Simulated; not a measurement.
How long does CCSD(T) take for SnGeH4F?

SnGeH4F (SMILES [F][SnH][GeH3]) has 7 atoms, and is taken here as neutral and with spin multiplicity 4, which need not be its ground state. A run at the CCSD(T)/def2-SVP level (92 basis functions) needed 3.0 min, on 1 thread of an Arm Neoverse V2. Every run below took under five minutes.

Neighbour distances: Sn–Ge 2.64 Å, Sn–F 1.94 Å, Sn–H 1.73 Å, Ge–H 1.53 to 1.54 Å. Single points, run with an electronic-structure code. Settings: def2-SVP (92 functions); unrestricted; core potential. Each one ran with 1 thread of an Arm Neoverse V2.

Method   Energy (hartree)  Correlation energy (hartree)  Wall time  Notes
BLYP     −2392.98575       –                             15 s
PBE      −2392.58577       –                             16 s
r²SCAN   −2393.03641       –                             36 s
HF       −2389.93117       –                             19 s
B3LYP    −2393.11735       –                             27 s
PBE0     −2392.64346       –                             27 s
MP2      −2390.44259       −0.51141                      18 s       14 frozen orbitals
CCSD(T)  −2390.48491       −0.55373                      3.0 min    14 frozen orbitals

No ratio to PBE is drawn for the higher levels, because of different settings or searches for a lower state. MP2 gives 92 % of the correlation energy of CCSD(T).

The CCSD(T) run was launched with:
    dft run job.yaml --threads 1 --pin off --max-ram 2610MiB --events-out events.jsonl --progress --plain --runs-dir runs

Times are wall-clock times, each measured once on a host shared with other jobs, which makes it rough. The program was a development build of December 2026, and later builds may differ in speed. Unless noted, its times include a search for a lower state from other starts. The results hold for the settings shown, and need not be converged.
